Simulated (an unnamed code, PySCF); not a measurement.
# The cost of calculations on C5H9B

C5H9B (SMILES BC12CCC1C2) has 15 atoms, and is taken here as neutral and with spin multiplicity 1.

Neighbour distances: C–C 1.47 to 1.55 Å, B–C 1.52 Å, C–H 1.08 to 1.09 Å, B–H 1.17 Å. Single points, run with the unnamed code. Each run used 2 threads of an Intel Xeon.
- r²SCAN-D4 (def2-SVP, 129 functions; no search from other starts): 4.2 s; energy −220.41604 hartree
- HF (STO-3G, 39 functions): 0.63 s; energy −216.58269 hartree

No ratio is drawn from the two times, since the runs differ in settings.

Another geometry was used too. Neighbour distances: C–C 1.48 to 1.59 Å, B–C 1.54 Å, C–H 1.03 to 1.16 Å, B–H 1.17 to 1.20 Å. The geometry need not be a minimum. NMR calculation, computed with PySCF 2.14.0 (with in-house routines). Settings: pcSseg-1 (147 functions); density fitting; PBE0. Result: mean C shielding 152.7 ppm, mean H shielding 28.44 ppm, HOMO–LUMO gap 6.29 eV.

The r²SCAN-D4/def2-SVP run was launched with `dft run input.yaml --threads 2 --pin off --max-ram 4350MiB --events-out events.jsonl --progress --plain --runs-dir runs`.

Each time is the wall time of a single run on a host shared with other jobs, which makes it rough. The times of the unnamed code are those of a development build of December 2026. Unless noted, its times include a search for a lower state from other starts. Results belong to these settings; their convergence is not shown here.
